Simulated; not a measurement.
# B2GeH4Cl2 at 2 levels of theory: results, times and hardware

B2GeH4Cl2 has 9 atoms, and is taken here as neutral and with spin multiplicity 1. A run at the r²SCAN-D4/def2-SVP level (116 basis functions) needed 2.6 s, on 2 threads of an Intel Xeon Platinum 8488C (Sapphire Rapids). Every run below took under ten seconds.

Neighbour distances: Ge–Cl 2.17 to 2.41 Å, B–Ge 2.07 to 2.10 Å, B–Cl 1.84 Å, B–H 1.16 to 1.17 Å. Single points, run with an electronic-structure code. Each one ran with 2 threads of an Intel Xeon Platinum 8488C (Sapphire Rapids).

| Method | Basis | Energy (hartree) | HOMO–LUMO gap (eV) | Wall time | Notes |
| --- | --- | --- | --- | --- | --- |
| r²SCAN-D4 | def2-SVP (116 functions) | −3048.83609 | 2.76 | 2.6 s | no search from other starts |
| HF | STO-3G (50 functions) | −3012.03846 | – | 0.40 s |  |

No ratio is drawn from the two times, since the runs differ in settings.

The r²SCAN-D4/def2-SVP run was launched with `dft run input.yaml --threads 2 --pin off --max-ram 4350MiB --events-out events.jsonl --progress --plain --runs-dir runs`.

Times are wall-clock times, each measured once on a host shared with other jobs, which makes it rough. The times of the program are those of a development build of December 2026. Unless noted, its times include a search for a lower state from other starts. Results belong to these settings; their convergence is not shown here.
